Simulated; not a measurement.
# Timings for C3H2Li: PBE, CCSD(T) and more

C3H2Li has 6 atoms, and is taken here with a charge of +1 and with spin multiplicity 1. A run at the CCSD(T)/def2-TZVPP level (140 basis functions) took 12 s, on 2 threads of an Arm Neoverse V1. Every run below took under a minute.

Neighbour distances: C–C 1.23 to 1.34 Å, Li–C 2.08 Å, C–H 1.07 to 1.10 Å. Single points, run with an electronic-structure code. Settings: def2-TZVPP (140 functions). Each one ran with 2 threads of an Arm Neoverse V1.
- PBE-D4: 1.2 s; energy −122.53344 hartree
- r²SCAN-D4: 2.3 s; energy −122.63168 hartree
- B3LYP-D4: 1.6 s; energy −122.72624 hartree
- PBE0-D4: 1.4 s; energy −122.54145 hartree, HOMO–LUMO gap 3.42 eV
- ωB97M-V: 5.0 s; energy −122.65480 hartree
- CCSD(T) (3 frozen orbitals): 12 s; energy −122.43338 hartree, correlation energy −0.50989 hartree

At the same numerical settings on the same kind of machine, r²SCAN-D4 took about 1.8 times as long as PBE-D4, ωB97M-V about 4.0 times and CCSD(T) about 9.6 times.

The CCSD(T) run was launched with `dft run in.yaml --threads 2 --pin off --events-out ev --progress --plain --max-ram 4352MiB`.

Each time is the wall time of a single run on a shared host, where other jobs can slow it. The times of the program are those of a development build of December 2026. Unless noted, its times include a search for a lower state from other starts. The results hold for the settings shown, and need not be converged.
